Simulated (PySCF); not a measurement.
# C6H8O2: results and run times by method

C6H8O2 (SMILES C=CC(O)=CC(C)=O) has 16 atoms, and is taken here as neutral and with spin multiplicity 1. An NMR calculation at the PBE0/pcSseg-1 level (176 basis functions) finished in 19 s in PySCF, on 1 thread of an Arm Neoverse V2. Every run below took under a minute.

Neighbour distances: C–O 1.22 to 1.34 Å, C–C 1.33 to 1.52 Å, O–H 0.97 Å, C–H 1.08 to 1.09 Å. NMR calculations, computed with PySCF 2.14.0 (with in-house routines). Settings: pcSseg-1 (176 functions); density fitting; continuum solvent, benzene. Each one ran with 1 thread of an Arm Neoverse V2.
- OPBE: 17 s; mean C shielding 64.2 ppm, mean H shielding 26.83 ppm, HOMO–LUMO gap 2.95 eV
- PBE0: 19 s; mean C shielding 56.3 ppm, mean H shielding 26.88 ppm, HOMO–LUMO gap 5.13 eV

At the same numerical settings on the same kind of machine, PBE0 took about 1.1 times as long as OPBE.

Each time is the wall time of a single run on a host shared with other jobs, which makes it rough. The results hold for the settings shown, and need not be converged.
